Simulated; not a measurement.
# The cost of calculations on In2S3

In2S3 has 5 atoms, and is taken here as neutral and with spin multiplicity 1. A run at the CCSD(T)/def2-SVPD level (145 basis functions) took 50 s, on 4 threads of an Arm Neoverse V2, building on an earlier run. Every run below took under a minute.

Neighbour distances: In–In 3.32 Å, In–S 2.33 to 2.56 Å. Single points, computed with an electronic-structure code. Settings: no search from other starts; core potential. Hardware for each run: 4 threads of an Arm Neoverse V2.
- PBE-D4 (def2-TZVPD, 250 functions; started from an earlier run): 4.0 s; energy −1574.49858 hartree
- r²SCAN-D4 (def2-TZVPD, 250 functions; started from an earlier run): 10 s; energy −1575.04558 hartree
- PBE0-D4 (def2-TZVPD, 250 functions): 7.5 s; energy −1574.56050 hartree, HOMO–LUMO gap 0.84 eV
- CCSD(T) (def2-SVPD, 145 functions; 23 frozen orbitals; started from an earlier run): 50 s; energy −1571.35810 hartree, correlation energy −0.66049 hartree

No ratio to PBE-D4/def2-TZVPD is drawn for r²SCAN-D4/def2-TZVPD, PBE0-D4/def2-TZVPD or CCSD(T)/def2-SVPD, because of different settings or a start from an earlier run.

The CCSD(T)/def2-SVPD run was launched with `dft run in.yaml --threads 4 --pin off --events-out ev --progress --plain --max-ram 4787MiB`.

Times are wall-clock times, each measured once on a shared host, where other jobs can slow it. The times of the program are those of a development build of December 2026. Results belong to these settings; their convergence is not shown here.
